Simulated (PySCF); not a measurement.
How long does CAM-B3LYP take for YbH12O6?

YbH12O6 has 19 atoms, and is taken here with a charge of +3 and with spin multiplicity 1. A run at the CAM-B3LYP level (177 basis functions) took 58 s in PySCF, on 4 threads of an AMD EPYC (Zen 3), building on an earlier run.

Neighbour distances: Yb–O 2.30 to 2.31 Å, O–H 0.98 Å. Single points with forces, run with PySCF 2.14.0. Settings: Yb lcecp-1-SVP with ECP59, O def2-SVP, H def2-SVP (177 functions); density fitting; 13 f electrons in the core, outside the multiplicity; started from an earlier run. Hardware for each run: 4 threads of an AMD EPYC (Zen 3).

Method     Energy (hartree)  HOMO–LUMO gap (eV)  Wall time
PBE        −496.33387        7.01                45 s
revPBE     −496.69951        7.08                63 s
TPSS       −496.84797        7.38                86 s
CAM-B3LYP  −496.65430        12.72               58 s

No ratio to PBE is drawn for TPSS or CAM-B3LYP, because of a start from an earlier run.

The CAM-B3LYP run was launched with:
    OMP_NUM_THREADS=4 python run.py

Times are wall-clock times, each measured once on a shared host, where other jobs can slow it. The results hold for the settings shown, and need not be converged.
